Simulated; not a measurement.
# How long does r²SCAN take for SrSi23HO48?

The system is a supercell of composition SrSi23HO48. A run at the r²SCAN level (73 atoms, 1×1×1 k mesh) finished in 24 s, on 8 threads of an Intel Xeon Platinum 8488C (Sapphire Rapids). Every run below took under a minute.

Cell: 73 atoms, edges of 10.042, 10.042 and 11.019 Å, angles of 90°, 90° and 120°, 13.18 Å³ per atom. Single points with forces, run with an electronic-structure code. Settings: a 1×1×1 k mesh; spin-polarised; total moment held. Hardware for each run: 8 threads of an Intel Xeon Platinum 8488C (Sapphire Rapids).
- PBE (plane waves to 420 eV with PAW (an earlier set); started from an earlier run): 5.9 s; gap 0.16 eV, largest force 0.021 eV/Å, net moment 1.00 μB
- r²SCAN (plane waves to 500 eV with PAW (an earlier set)): 24 s; gap 0.27 eV, largest force 0.454 eV/Å, net moment 1.00 μB

No ratio is drawn from the two times, since the runs differ in settings.

The r²SCAN run was launched with `dft run input.yaml --threads 8 --pin off --max-ram 19783MiB --backend cpu --events-out ev --progress --plain --runs-dir out`.

Each time is the wall time of a single run on a host shared with other jobs, which makes it rough. The times of the program are those of a development build of December 2026. With spin, its times can include a search for a lower state. Gaps lie between the cell's highest filled and lowest empty level on the k mesh. The 1×1×1 mesh is coarse, and a denser one would cost more. The results hold for the settings shown, and need not be converged.
